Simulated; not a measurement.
# What PBE and CCSD(T) cost for C3H13InO4Si

C3H13InO4Si has 22 atoms, and is taken here as neutral and with spin multiplicity 1. A run at the CCSD(T)/def2-TZVPP level needed 55 s, on one NVIDIA H100 GPU and 4 threads of an AMD EPYC 7R13 (Zen 3). Every run below took under a minute.

Neighbour distances include: In–O 2.42 Å, In–C 2.17 to 2.19 Å, Si–O 1.64 to 1.68 Å, O–H 0.96 Å. Single points, run with an electronic-structure code. Settings: def2-TZVPP; core potential. Hardware for each run: one NVIDIA H100 GPU and 4 threads of an AMD EPYC 7R13 (Zen 3).

| Method | Energy (hartree) | Dipole (D) | Wall time | Notes |
| --- | --- | --- | --- | --- |
| PBE-D4 | −902.45640 | 1.51 | 2.4 s | also forces |
| r²SCAN-D4 | −902.92165 | 1.52 | 2.8 s | also forces |
| B3LYP-D4 | −903.21675 | 1.51 | 2.7 s | also forces |
| PBE0-D4 | −902.50746 | 1.49 | 2.8 s | also forces |
| ωB97M-V | −902.85827 | 1.52 | 4.7 s | also forces |
| B2PLYP | −902.44823 | – | 3.2 s |  |
| MP2 | −901.12067 | – | 2.7 s |  |
| CCSD(T) | −901.23740 | – | 55 s |  |

No ratio to PBE-D4 is drawn for the higher levels, because of different settings or a GPU on a shared host.

Times are wall-clock times, each measured once on a shared host, where other jobs can slow it. Other jobs may have used the GPU too. The times of the program are those of a development build of December 2026. Unless noted, its times include a search for a lower state from other starts. The results hold for the settings shown, and need not be converged.
